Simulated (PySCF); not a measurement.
# The cost of calculations on BiI

BiI has 2 atoms, and is taken here with a charge of +2 and with spin multiplicity 1. A run at the ωB97X level (52 basis functions) took 1.5 s in PySCF, on 2 threads of an Arm Neoverse V1, building on an earlier run. Every run below took under ten seconds.

Neighbour distances: Bi–I 2.61 Å. Single points with forces, computed with PySCF 2.14.0. Settings: Bi def2-SVP with ECP60, I def2-SVP with ECP28 (52 functions); density fitting; started from an earlier run. Each run used 2 threads of an Arm Neoverse V1.
- PBE: 1.4 s; energy −511.58928 hartree, HOMO–LUMO gap 2.51 eV
- revPBE: 1.4 s; energy −511.69671 hartree, HOMO–LUMO gap 2.52 eV
- M06-L: 1.6 s; energy −511.87924 hartree, HOMO–LUMO gap 2.75 eV
- ωB97X: 1.5 s; energy −511.63484 hartree, HOMO–LUMO gap 7.88 eV

No ratio to PBE is drawn for M06-L or ωB97X, because of a start from an earlier run.

The ωB97X run was launched with `OMP_NUM_THREADS=2 python run.py`.

Times are wall-clock times, each measured once on a shared host, where other jobs can slow it. Results belong to these settings; their convergence is not shown here.
